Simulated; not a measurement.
# Timings for Na32Li2H30: PBEsol and r²SCAN

The system is a supercell of composition Na32Li2H30. A run at the r²SCAN level (64 atoms, 1×1×1 shifted k mesh) finished in 23 s, on 8 threads of an AMD EPYC 7R43 (Zen 3). Every run below took under a minute.

Starting cell: 64 atoms, edges of 9.586 Å, angles of 90°, 13.76 Å³ per atom. Relaxation of the atoms, computed with an electronic-structure code. Further output: populations. Settings: plane waves to 420 eV with PAW; a 1×1×1 shifted k mesh; no spin polarisation; symmetry off. PBEsol took 59 s on 8 threads of an Intel Xeon Platinum 8488C (Sapphire Rapids). Result: gap 1.35 eV.

Cell: 64 atoms, edges of 9.586 Å, angles of 90°, 13.76 Å³ per atom. Its atoms' positions may differ from those above. Single point with forces, populations and analysis of states, run with an electronic-structure code. Settings: plane waves to 500 eV with PAW; a 1×1×1 shifted k mesh; no spin polarisation; symmetry off. r²SCAN took 23 s on 8 threads of an AMD EPYC 7R43 (Zen 3). Result: gap 1.54 eV, largest force 0.029 eV/Å.

The r²SCAN run was launched with `dft run in.yaml --threads 8 --pin off --max-ram 13300MiB --runs-dir r --events-out ev --progress --plain`.

Times are wall-clock times, each measured once on a shared host, where other jobs can slow it. The times of the program are those of a development build of December 2026. Gaps lie between the cell's highest filled and lowest empty level on the k mesh. Results belong to these settings; their convergence is not shown here.
